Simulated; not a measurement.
# What PBE and PBE0 cost for CH7BFP

CH7BFP has 11 atoms, and is taken here as neutral and with spin multiplicity 1. A geometry optimisation at the PBE0-D4/6-31G* level (78 basis functions) took 1.7 min, on 1 thread of an Arm Neoverse V2. Every run below took under five minutes.

Neighbour distances at the start include: B–F 1.33 Å, B–C 1.56 Å, P–H 1.42 Å, C–H 1.09 to 1.10 Å. No bond of normal length joins CH4BF and PH3, which come within 2.13 Å. Geometry optimisation, computed with an electronic-structure code. Settings: 6-31G* (78 functions). PBE0-D4 took 1.7 min on 1 thread of an Arm Neoverse V2. Result: energy −508.05784 hartree, dipole 1.58 D.

Neighbour distances at the start include: B–F 1.34 Å, B–C 1.57 Å, P–H 1.43 to 1.44 Å, C–H 1.11 to 1.12 Å. No bond of normal length joins CH4BF and PH3, which come within 2.13 Å. Geometry optimisation, run with an electronic-structure code. Settings: def2-SVP (95 functions). PBE-D4 took 14 s on 2 threads of an AMD EPYC 9R45 (Zen 5). Result: energy −507.80072 hartree, dipole 1.42 D.

The PBE0-D4/6-31G* run was launched with `dft run input.yaml --threads 1 --pin off --max-ram 2048MiB --backend cpu --events-out ev --progress --plain --runs-dir out`.

Times are wall-clock times, each measured once on a shared host, where other jobs can slow it. The times of the program are those of a development build of December 2026. Unless noted, its times include a search for a lower state from other starts. The results hold for the settings shown, and need not be converged.
